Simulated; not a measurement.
# RbO3I: results and run times by method

The system is a crystal of composition RbO3I. A run at the HSE06 level (5 atoms, 4×4×4 k mesh) finished in 27 s, on 4 threads of an Arm Neoverse N1. Every run below took under a minute.

Cell: 5 atoms, space group Pm-3m, edges of 4.203 Å, angles of 90°, 14.85 Å³ per atom. Single points with forces and stress, run with an electronic-structure code. Settings: no spin polarisation.

| Method | Basis | k mesh | Gap (eV) | Pressure (GPa) | Wall time | Hardware | Notes |
| --- | --- | --- | --- | --- | --- | --- | --- |
| PBE | PAW, 420 eV | 6×6×6 | none | 4.0 | 2.0 s | 2 threads, Arm Neoverse V1 | also bands on a path |
| r²SCAN | PAW, 500 eV | 6×6×6 | none | 0.0 | 3.6 s | 2 threads, Arm Neoverse V1 |  |
| HSE06 | PAW, 420 eV | 4×4×4 | none | −2.0 | 27 s | 4 threads, Arm Neoverse N1 |  |
| PBE0 | PAW, 420 eV | 4×4×4 | none | −2.3 | 27 s | 1 × NVIDIA H100 + 2 threads, AMD EPYC 7R13 (Zen 3) |  |

No ratio to PBE is drawn for r²SCAN, HSE06 or PBE0, since the runs differ in hardware or settings.

Starting cell: 5 atoms, space group Pm-3m, edges of 4.252 Å, angles of 90°, 15.37 Å³ per atom. Relaxations of cell and atoms, computed with an electronic-structure code. Settings: a 6×6×6 k mesh; no spin polarisation. Hardware for each run: 2 threads of an AMD EPYC 7R13 (Zen 3).

| Method | Basis | Relaxed volume (Å³/atom) | Gap (eV) | Wall time | Notes |
| --- | --- | --- | --- | --- | --- |
| PBEsol | PAW, 420 eV | 14.75 | none | 5.3 s |  |
| r²SCAN | PAW, 500 eV | 14.85 | none | 11 s | also fields on a grid |

No cost ratio is given, since the runs differ in settings.

The HSE06 run was launched with `dft run input.yaml --threads 4 --pin off --max-ram 4608MiB --backend cpu --events-out ev --progress --plain --runs-dir out`.

Times are wall-clock times, each measured once on a host shared with other jobs, which makes it rough. Other jobs may have used the GPU too. The times of the program are those of a development build of December 2026. The results hold for the settings shown, and need not be converged.
